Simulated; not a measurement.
# What PBE and CCSD(T) cost for CH3Al2

CH3Al2 has 6 atoms, and is taken here with a charge of +1 and with spin multiplicity 1. A run at the CCSD(T)/def2-TZVPP level (157 basis functions) took 8.0 s, on 2 threads of an Arm Neoverse V2. Every run below took under ten seconds.

Neighbour distances: Al–C 1.80 Å, Al–H 1.56 Å, C–H 1.10 Å. Single points, run with an electronic-structure code. Settings: def2-TZVPP (157 functions). Hardware for each run: 2 threads of an Arm Neoverse V2.

| Method | Energy (hartree) | Correlation energy (hartree) | HOMO–LUMO gap (eV) | Wall time | Notes |
| --- | --- | --- | --- | --- | --- |
| PBE-D4 | −524.13892 | – | – | 1.1 s |  |
| r²SCAN-D4 | −524.38351 | – | – | 2.3 s |  |
| B3LYP-D4 | −524.52045 | – | – | 1.6 s |  |
| PBE0-D4 | −524.18644 | – | 4.93 | 1.5 s |  |
| ωB97M-V | −524.41289 | – | – | 5.5 s |  |
| CCSD(T) | −523.50025 | −0.32795 | – | 8.0 s | 11 frozen orbitals |

With matching settings and hardware, r²SCAN-D4 took about 2.1 times as long as PBE-D4, ωB97M-V about 5.0 times and CCSD(T) about 7.3 times.

The CCSD(T) run was launched with `dft run in.yaml --threads 2 --pin off --events-out ev --progress --plain --max-ram 4352MiB`.

Each time is the wall time of a single run on a shared host, where other jobs can slow it. The times of the program are those of a development build of December 2026. Unless noted, its times include a search for a lower state from other starts. Results belong to these settings; their convergence is not shown here.
